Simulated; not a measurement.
How long does CCSD(T) take for AgSi2PNH6F3?

AgSi2PNH6F3 has 14 atoms, and is taken here as neutral and with spin multiplicity 1. A run at the CCSD(T)/def2-TZVPP level (390 basis functions) took 22 s, on one NVIDIA H100 GPU and 4 threads of an AMD EPYC 7R13 (Zen 3). Every run below took under a minute.

Neighbour distances include: Ag–P 2.26 Å, Ag–Si 3.19 to 3.20 Å, Ag–N 2.02 Å, P–F 1.55 Å. Single points, run with an electronic-structure code. Settings: core potential. Hardware for each run: one NVIDIA H100 GPU and 4 threads of an AMD EPYC 7R13 (Zen 3).

Method      Basis                       Energy (hartree)  Correlation energy (hartree)  HOMO–LUMO gap (eV)  Dipole (D)  Wall time  Notes
LDA         def2-TZVPP (390 functions)  −1419.38658       –                             2.78                –           3.5 s
revPBE-D4   def2-TZVPP (390 functions)  −1425.35671       –                             2.95                –           3.8 s
B97M-V      def2-TZVPP (390 functions)  −1425.21954       –                             3.29                –           6.0 s
r²SCAN-D4   def2-TZVPP (390 functions)  −1425.41139       –                             3.29                5.11        7.5 s      also forces
HSE06-D4    def2-TZVPP (390 functions)  −1424.82146       –                             4.02                –           3.9 s
PBE0-D4     def2-TZVPP (390 functions)  −1424.85788       –                             4.78                –           4.2 s
r²SCANh-D4  def2-TZVPP (390 functions)  −1425.36788       –                             3.99                –           4.9 s
B2PLYP      def2-TZVPP (390 functions)  −1424.93357       –                             –                   –           5.0 s      19 frozen orbitals
MP2         def2-QZVPP (706 functions)  −1423.65117       −2.27394                      –                   –           7.0 s      19 frozen orbitals
RPA@PBE     def2-TZVPP (390 functions)  −1424.29434       −3.10323                      –                   –           11 s       19 frozen orbitals
CCSD(T)     def2-TZVPP (390 functions)  −1423.46874       −2.14137                      –                   –           22 s       19 frozen orbitals

No ratio to LDA/def2-TZVPP is drawn for the higher levels, because of different settings or a GPU on a shared host.

The CCSD(T)/def2-TZVPP run was launched with:
    dft run in.yaml --threads 4 --pin off --events-out ev --progress --plain --max-ram 66560MiB --backend cuda --devices 0, --max-vram 37GiB

Each time is the wall time of a single run on a host shared with other jobs, which makes it rough. Other jobs may have used the GPU too. The times of the program are those of a development build of December 2026. Unless noted, its times include a search for a lower state from other starts. The results hold for the settings shown, and need not be converged.
